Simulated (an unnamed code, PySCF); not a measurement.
# What PW91 and PBE0 cost for C6H6FNS

C6H6FNS (SMILES C=CC(F)c1nccs1) has 15 atoms, and is taken here as neutral and with spin multiplicity 1. An NMR calculation at the PBE0/def2-SVPD level (238 basis functions) finished in 61 s in PySCF, on 1 thread of an Arm Neoverse N1. Every run below took under five minutes.

Neighbour distances include: C–S 1.72 to 1.75 Å, C–F 1.38 Å, C–N 1.29 to 1.35 Å, C–C 1.32 to 1.51 Å. NMR calculations, run with PySCF 2.14.0 (with in-house routines). Settings: density fitting. Each run used 1 thread of an Arm Neoverse N1.

| Method | Basis | Mean C shielding (ppm) | Mean H shielding (ppm) | HOMO–LUMO gap (eV) | Wall time | Notes |
| --- | --- | --- | --- | --- | --- | --- |
| PW91 | 6-31G (97 functions) | 72.6 | 26.36 | 4.35 | 38 s | also field gradients and a triplet excitation |
| PBE0 | def2-SVPD (238 functions) | 66.6 | 25.13 | 6.07 | 61 s | continuum solvent, chloroform |

No cost ratio is given, since the runs differ in settings.

Neighbour distances include: C–S 1.72 to 1.75 Å, C–F 1.38 Å, C–N 1.29 to 1.35 Å, C–C 1.32 to 1.51 Å. Single point, computed with the unnamed code. Settings: def2-SVP (160 functions); no search from other starts. r²SCAN-D4 result: energy −784.35069 hartree.

The r²SCAN-D4/def2-SVP run was launched with `dft run input.yaml --threads 4 --pin off --max-ram 7830MiB --events-out events.jsonl --progress --plain --runs-dir runs`.

Each time is the wall time of a single run on a shared host, where other jobs can slow it. Results belong to these settings; their convergence is not shown here.
